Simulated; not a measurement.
# Timings for CH4AlO2: PBE, CCSD(T) and more

CH4AlO2 has 8 atoms, and is taken here with a charge of −1 and with spin multiplicity 1. A run at the CCSD(T)/def2-SVP level (80 basis functions) took 4.5 s, on 1 thread of an Arm Neoverse V1. Every run below took under ten seconds.

Neighbour distances: Al–O 1.79 to 1.80 Å, C–O 1.37 Å, O–H 0.97 Å, C–H 1.12 Å. Single points, computed with an electronic-structure code. Settings: def2-SVP (80 functions). Each one ran with 1 thread of an Arm Neoverse V1.

| Method | Energy (hartree) | Correlation energy (hartree) | Wall time | Notes |
| --- | --- | --- | --- | --- |
| BLYP | −433.20228 | – | 1.6 s |  |
| PBE | −432.90037 | – | 1.8 s |  |
| r²SCAN | −433.12396 | – | 3.3 s |  |
| HF | −431.67817 | – | 0.58 s |  |
| B3LYP | −433.27624 | – | 1.7 s |  |
| PBE0-D4 | −432.93277 | – | 1.8 s |  |
| ωB97M-V | −433.16468 | – | 7.5 s |  |
| B2PLYP | −432.95115 | – | 3.3 s | 8 frozen orbitals |
| MP2 | −432.26116 | −0.58299 | 0.79 s | 8 frozen orbitals |
| RPA@PBE | −432.56229 | −0.92410 | 2.8 s | 8 frozen orbitals |
| CCSD(T) | −432.30928 | −0.63111 | 4.5 s | 8 frozen orbitals |

At the same numerical settings on the same kind of machine, ωB97M-V took about 4.3 times as long as PBE, B2PLYP about 1.9 times and RPA@PBE about 1.6 times. No ratio to PBE is drawn for MP2 or CCSD(T), because of different settings or a very short run. MP2 gives 92 % of the correlation energy of CCSD(T).

The CCSD(T) run was launched with `dft run run.yaml --threads 1 --pin off --max-ram 3480MiB --events-out events.jsonl --progress --plain --runs-dir runs`.

Each time is the wall time of a single run on a host shared with other jobs, which makes it rough. The program was a development build of December 2026, and later builds may differ in speed. Unless noted, its times include a search for a lower state from other starts. The results hold for the settings shown, and need not be converged.
